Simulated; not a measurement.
# The cost of calculations on GaB2H6O2

GaB2H6O2 (SMILES B[OH+][Ga]([BH2])[OH]) has 11 atoms, and is taken here with a charge of +1 and with spin multiplicity 1. A run at the r²SCAN-D4/def2-SVP level (118 basis functions) finished in 2.5 s, on 2 threads of an Arm Neoverse V2. Every run below took under ten seconds.

Neighbour distances include: Ga–O 1.71 to 2.14 Å, Ga–B 2.09 Å, B–O 1.36 Å, O–H 0.96 to 0.97 Å. Single points, computed with an electronic-structure code. Hardware for each run: 2 threads of an Arm Neoverse V2.

| Method | Basis | Energy (hartree) | HOMO–LUMO gap (eV) | Wall time | Notes |
| --- | --- | --- | --- | --- | --- |
| r²SCAN-D4 | def2-SVP (118 functions) | −2127.85527 | 4.00 | 2.5 s | no search from other starts |
| HF | STO-3G (44 functions) | −2100.70413 | – | 0.24 s |  |

No cost ratio is given, since the runs differ in settings.

The r²SCAN-D4/def2-SVP run was launched with `dft run input.yaml --threads 2 --pin off --max-ram 4350MiB --events-out events.jsonl --progress --plain --runs-dir runs`.

Times are wall-clock times, each measured once on a host shared with other jobs, which makes it rough. The times of the program are those of a development build of December 2026. Unless noted, its times include a search for a lower state from other starts. Results belong to these settings; their convergence is not shown here.
